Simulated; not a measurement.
Timings for AlPNH: PBE, CCSDT(Q) and more

AlPNH has 4 atoms, and is taken here with a charge of +1 and with spin multiplicity 2. A run at the CCSDT(Q)/cc-pVDZ level (55 basis functions) needed 4.7 min, on 1 thread of an Intel Xeon at 2.5 GHz. Every run below took under five minutes.

Neighbour distances: P–N 1.53 Å, Al–N 1.77 Å, Al–H 1.59 Å. Single points, run with an electronic-structure code. Settings: cc-pVDZ (55 functions). Each run used 1 thread of an Intel Xeon at 2.5 GHz.

Method    Energy (hartree)  Correlation energy (hartree)  Wall time  Notes
BLYP      −638.82957        –                             18 s       unrestricted
PBE       −638.46914        –                             19 s       unrestricted
r²SCAN    −638.73891        –                             31 s       unrestricted; also forces
HF        −637.40901        –                             20 s       unrestricted
B3LYP     −638.86061        –                             17 s       unrestricted
BHLYP     −638.78650        –                             13 s       unrestricted
ωB97M-V   −638.77082        –                             30 s       unrestricted; also forces
B2PLYP    −638.52748        –                             16 s       11 frozen orbitals; unrestricted
MP2       −637.69303        −0.28405                      33 s       11 frozen orbitals; unrestricted; density fitting
RPA@PBE   −637.89587        −0.52581                      33 s       11 frozen orbitals; unrestricted
CCSD(T)   −637.75298        −0.35434                      58 s       11 frozen orbitals; restricted open-shell; also forces
CCSDT(Q)  −637.75618        −0.34717                      4.7 min    11 frozen orbitals; unrestricted

No ratio to PBE is drawn for the higher levels, because of different settings or searches for a lower state. ⟨S²⟩ of the unrestricted determinant reaches 1.15, against 0.75 for a pure spin state. The T1 diagnostic reaches 0.070, so coupled cluster is less dependable here than usual. A busy host probably lengthened several of these runs.

The CCSDT(Q) run was launched with:
    dft run in.yaml --threads 1 --pin off --events-out ev --progress --plain --max-ram 2393MiB

Each time is the wall time of a single run on a host shared with other jobs, which makes it rough. The program was a development build of December 2026, and later builds may differ in speed. Unless noted, its times include a search for a lower state from other starts. Results belong to these settings; their convergence is not shown here.
